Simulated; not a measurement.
GaSi2H3: results and run times by method

GaSi2H3 has 6 atoms, and is taken here as neutral and with spin multiplicity 1. A run at the r²SCAN-D4/def2-SVP level (83 basis functions) finished in 4.8 s, on 1 thread of an AMD EPYC (Zen 3). Every run below took under ten seconds.

Neighbour distances: Ga–Si 2.62 Å, Si–Si 2.22 Å, Si–H 1.48 Å. No bond of normal length joins GaSi2H2 and H, which come within 2.08 Å. Single points, run with an electronic-structure code. Each run used 1 thread of an AMD EPYC (Zen 3).

Method     Basis                    Energy (hartree)  HOMO–LUMO gap (eV)  Wall time  Notes
r²SCAN-D4  def2-SVP (83 functions)  −2505.02788       1.82                4.8 s      no search from other starts
HF         STO-3G (39 functions)    −2473.52902       –                   6.3 s

No ratio is drawn from the two times, since the runs differ in settings.

The r²SCAN-D4/def2-SVP run was launched with:
    dft run input.yaml --threads 1 --pin off --max-ram 2610MiB --events-out events.jsonl --progress --plain --runs-dir runs

Times are wall-clock times, each measured once on a shared host, where other jobs can slow it. The times of the program are those of a development build of December 2026. Unless noted, its times include a search for a lower state from other starts. Results belong to these settings; their convergence is not shown here.
